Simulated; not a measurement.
# Timings for C2H3AlN: PBE, CCSD(T) and more

C2H3AlN has 7 atoms, and is taken here with a charge of −1 and with spin multiplicity 1. A run at the CCSD(T)/def2-TZVPPD level (210 basis functions) took 62 s, on 2 threads of an Arm Neoverse V1.

Neighbour distances include: Al–C 2.07 Å, C–N 1.24 Å, C–C 1.29 Å, Al–H 1.70 Å. Single points, computed with an electronic-structure code. Settings: def2-TZVPPD (210 functions). Each one ran with 2 threads of an Arm Neoverse V1.
- PBE-D4: 2.7 s; energy −374.92208 hartree
- r²SCAN-D4: 6.0 s; energy −375.10939 hartree
- B3LYP-D4: 3.8 s; energy −375.25359 hartree
- PBE0-D4: 3.5 s; energy −374.94242 hartree, HOMO–LUMO gap 3.07 eV
- ωB97M-V: 12 s; energy −375.14427 hartree
- CCSD(T) (8 frozen orbitals): 62 s; energy −374.49649 hartree, correlation energy −0.65643 hartree

With matching settings and hardware, r²SCAN-D4 took about 2.3 times as long as PBE-D4, ωB97M-V about 4.5 times and CCSD(T) about 23 times. The highest filled level lies above zero in at least one run, where the extra charge is then held only by the finite basis.

The CCSD(T) run was launched with `dft run in.yaml --threads 2 --pin off --events-out ev --progress --plain --max-ram 4352MiB`.

Times are wall-clock times, each measured once on a host shared with other jobs, which makes it rough. The times of the program are those of a development build of December 2026. Unless noted, its times include a search for a lower state from other starts. Results belong to these settings; their convergence is not shown here.
